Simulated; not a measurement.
How long does CCSD(T) take for Cu2I?

Cu2I has 3 atoms, and is taken here as neutral and with spin multiplicity 4, which need not be its ground state. A run at the CCSD(T)/def2-TZVP level (140 basis functions) finished in 27 s, on 4 threads of an Arm Neoverse V2, building on an earlier run.

Neighbour distances: Cu–I 2.62 Å, Cu–Cu 2.43 Å. Single points, run with an electronic-structure code. Settings: def2-TZVP (140 functions); unrestricted; no search from other starts; core potential; started from an earlier run. Each one ran with 4 threads of an Arm Neoverse V2.

Method      Energy (hartree)  Correlation energy (hartree)  Wall time  Notes
PBE-D4      −3578.23245       –                             3.4 s
r²SCAN-D4   −3578.81582       –                             8.5 s
HF          −3574.53223       –                             4.6 s
HSE06-D4    −3578.22625       –                             6.0 s
PBE0-D4     −3578.23311       –                             8.0 s
r²SCANh-D4  −3578.75601       –                             10 s
RPA@PBE     −3576.05243       −1.70342                      6.0 s      22 frozen orbitals
CCSD(T)     −3575.70538       −1.17315                      27 s       22 frozen orbitals

No ratio to PBE-D4 is drawn for the higher levels, because of different settings or a start from an earlier run. ⟨S²⟩ of the unrestricted determinant reaches 4.05, against 3.75 for a pure spin state. The T1 diagnostic reaches 0.090, so coupled cluster is less dependable here than usual.

The CCSD(T) run was launched with:
    dft run in.yaml --threads 4 --pin off --events-out ev --progress --plain --max-ram 3916MiB

Each time is the wall time of a single run on a host shared with other jobs, which makes it rough. The times of the program are those of a development build of December 2026. The results hold for the settings shown, and need not be converged.
